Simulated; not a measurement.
# What HF and r²SCAN cost for CH3Se

CH3Se has 5 atoms, and is taken here with a charge of −1 and with spin multiplicity 1. A run at the r²SCAN-D4/def2-SVPD level (85 basis functions) took 1.6 s, on 1 thread of an Arm Neoverse V2. Every run below took under ten seconds.

Neighbour distances: C–Se 1.68 Å. No bond of normal length joins CSe, H, H and H, which come within 0.79 Å. Single points, computed with an electronic-structure code. Each one ran with 1 thread of an Arm Neoverse V2.

| Method | Basis | Energy (hartree) | Wall time | Notes |
| --- | --- | --- | --- | --- |
| r²SCAN-D4 | def2-SVPD (85 functions) | −2440.93655 | 1.6 s | no search from other starts |
| HF | STO-3G (26 functions) | −2412.18835 | 0.12 s |  |

No ratio is drawn from the two times, since the runs differ in settings.

The r²SCAN-D4/def2-SVPD run was launched with `dft run input.yaml --threads 1 --pin off --max-ram 2610MiB --events-out events.jsonl --progress --plain --runs-dir runs`.

Times are wall-clock times, each measured once on a shared host, where other jobs can slow it. The times of the program are those of a development build of December 2026. Unless noted, its times include a search for a lower state from other starts. The results hold for the settings shown, and need not be converged.
